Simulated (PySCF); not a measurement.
# The cost of calculations on RaH3S3

RaH3S3 has 7 atoms, and is taken here with a charge of −1 and with spin multiplicity 1. A run at the M06-L level (109 basis functions) finished in 6.7 s in PySCF, on 2 threads of an AMD EPYC 7R43 (Zen 3), building on an earlier run. Every run below took under ten seconds.

Neighbour distances: Ra–S 3.07 Å, S–H 1.35 Å. Single points with forces, run with PySCF 2.14.0. Settings: Ra CRENBL with ECP78, S def2-SVP, H def2-SVP (109 functions); density fitting; started from an earlier run. Each one ran with 2 threads of an AMD EPYC 7R43 (Zen 3).

| Method | Energy (hartree) | HOMO–LUMO gap (eV) | Wall time |
| --- | --- | --- | --- |
| M06-L | −1220.29568 | 3.92 | 6.7 s |
| HF | −1217.91094 | 8.68 | 2.8 s |

No cost ratio is given, because of a start from an earlier run.

The M06-L run was launched with `OMP_NUM_THREADS=2 python run.py`.

Each time is the wall time of a single run on a host shared with other jobs, which makes it rough. The results hold for the settings shown, and need not be converged.
